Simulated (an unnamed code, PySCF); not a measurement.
C6H15N at 14 levels of theory: results, times and hardware

C6H15N (SMILES CC(C)NC(C)C) has 22 atoms, and is taken here as neutral and with spin multiplicity 1. A run at the CCSD(T)/def2-TZVPP level (427 basis functions) needed 24 s in the unnamed code, on one NVIDIA H100 GPU and 2 threads of an AMD EPYC 7R13 (Zen 3).

Neighbour distances: C–N 1.45 to 1.46 Å, C–C 1.52 to 1.53 Å, N–H 1.01 Å, C–H 1.09 to 1.10 Å. Single points, run with the unnamed code. Hardware for each run: one NVIDIA H100 GPU and 2 threads of an AMD EPYC 7R13 (Zen 3).

Method        Basis                       Energy (hartree)  Correlation energy (hartree)  HOMO–LUMO gap (eV)  Dipole (D)  Wall time  Notes
LDA           def2-TZVPP (427 functions)  −289.81973        –                             5.08                –           4.2 s
BLYP-D4       def2-TZVPP (427 functions)  −292.39582        –                             5.06                –           4.4 s
B97M-V        def2-TZVPP (427 functions)  −292.53432        –                             5.73                –           7.5 s
r²SCAN-D4     def2-TZVPP (427 functions)  −292.35460        –                             6.10                0.79        6.0 s      also forces
CAM-B3LYP-D4  def2-TZVPP (427 functions)  −292.38230        –                             9.52                –           5.5 s
HSE06-D4      def2-TZVPP (427 functions)  −292.16869        –                             6.56                –           4.1 s
PBE0-D4       def2-TZVPP (427 functions)  −292.18827        –                             7.34                –           4.2 s
B2PLYP        def2-TZVPP (427 functions)  −292.25492        –                             –                   –           6.0 s      7 frozen orbitals
MP2           def2-QZVPP (849 functions)  −291.87089        −1.35981                      –                   –           15 s       7 frozen orbitals
RPA@PBE       def2-TZVPP (427 functions)  −292.56915        −2.13917                      –                   –           4.6 s      7 frozen orbitals
CCSD(T)       def2-TZVPP (427 functions)  −291.90321        −1.40613                      –                   –           24 s       7 frozen orbitals

No ratio to LDA/def2-TZVPP is drawn for the higher levels, because of different settings or a GPU on a shared host.

Neighbour distances: C–N 1.45 to 1.46 Å, C–C 1.52 to 1.53 Å, N–H 1.01 Å, C–H 1.09 to 1.10 Å. Single points, computed with PySCF 2.14.0. Settings: def2-SVP (173 functions). Each one ran with 1 thread of an Intel Xeon at 2.7 GHz.

Method  Energy (hartree)  HOMO–LUMO gap (eV)  Dipole (D)
PBE     −291.79339        5.45                0.75
r²SCAN  −292.02032        6.38                0.78
PBE0    −291.85579        7.77                0.81

The CCSD(T)/def2-TZVPP run was launched with:
    dft run in.yaml --threads 2 --pin off --events-out ev --progress --plain --max-ram 22528MiB --backend cuda --devices 0, --max-vram 18GiB

Each time is the wall time of a single run on a shared host, where other jobs can slow it. Other jobs may have used the GPU too. The times of the unnamed code are those of a development build of December 2026. Unless noted, its times include a search for a lower state from other starts. The results hold for the settings shown, and need not be converged.
